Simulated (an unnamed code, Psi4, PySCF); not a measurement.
# InNH3O at 8 levels of theory: results, times and hardware

InNH3O (SMILES [NH2][In][OH]) has 6 atoms, and is taken here as neutral and with spin multiplicity 2.

Neighbour distances: In–O 2.01 Å, In–N 2.07 Å, O–H 0.96 Å, N–H 1.01 to 1.02 Å. Single points, run with Psi4 1.11. Settings: unrestricted.

| Method | Basis | Energy (hartree) | Correlation energy (hartree) | Dipole (D) | Wall time | Hardware | Notes |
| --- | --- | --- | --- | --- | --- | --- | --- |
| PBE | def2-SVPD (99 functions) | −321.68107 | – | 2.19 | 25 s | 1 thread, Intel Xeon 6975P-C (Granite Rapids) | core potential; also forces |
| SVWN5 | def2-SVPD (99 functions) | −320.51453 | – | 2.20 | 17 s | 1 thread, Intel Xeon 6975P-C (Granite Rapids) | core potential; also forces |
| HF | def2-SVPD (99 functions) | −320.17278 | – | 3.15 | 6.9 s | 1 thread, Intel Xeon 6975P-C (Granite Rapids) | core potential; also forces |
| ωB97X-D | STO-3G (40 functions) | −5814.97759 | – | 2.03 | 6.0 s | 1 thread, Intel Xeon Platinum 8488C (Sapphire Rapids) |  |
| MP2 | def2-SVPD (99 functions) | −320.64641 | −0.47363 | – | 6.3 s | 1 thread, Intel Xeon 6975P-C (Granite Rapids) | 6 frozen orbitals; core potential |

No ratio to PBE/def2-SVPD is drawn for ωB97X-D/STO-3G or MP2/def2-SVPD, since the runs differ in hardware or settings.

Neighbour distances at the start: In–O 2.30 Å, In–N 2.13 Å, O–H 0.99 Å, N–H 1.04 to 1.11 Å. Geometry optimisations, computed with the unnamed code. Settings: def2-SVP (69 functions); unrestricted; core potential.

| Method | Energy (hartree) | Dipole (D) | Hardware |
| --- | --- | --- | --- |
| r²SCAN | −321.79825 | 2.61 | 2 threads, Intel Xeon Platinum 8488C (Sapphire Rapids) |
| B3LYP-D4 | −321.86858 | 2.72 | 1 thread, Arm Neoverse V2 |

Neighbour distances: In–O 2.01 Å, In–N 2.07 Å, O–H 0.96 Å, N–H 1.01 to 1.02 Å. Single points with forces, computed with PySCF 2.14.0. Settings: unrestricted; core potential. Each run used 1 thread of an Intel Xeon 6975P-C (Granite Rapids).

| Method | Basis | Energy (hartree) | Correlation energy (hartree) | Notes |
| --- | --- | --- | --- | --- |
| MP2 | def2-SVPD (99 functions) | −320.64641 | −0.47363 | 6 frozen orbitals |
| CCSD | ccECP-cc-pVDZ (57 functions) | −29.48411 | −0.43280 | Cartesian functions |

The CCSD/ccECP-cc-pVDZ run was launched with `OMP_NUM_THREADS=1 python job.py`.

Each time is the wall time of a single run on a shared host, where other jobs can slow it. The unnamed code was a development build of December 2026. The results hold for the settings shown, and need not be converged.
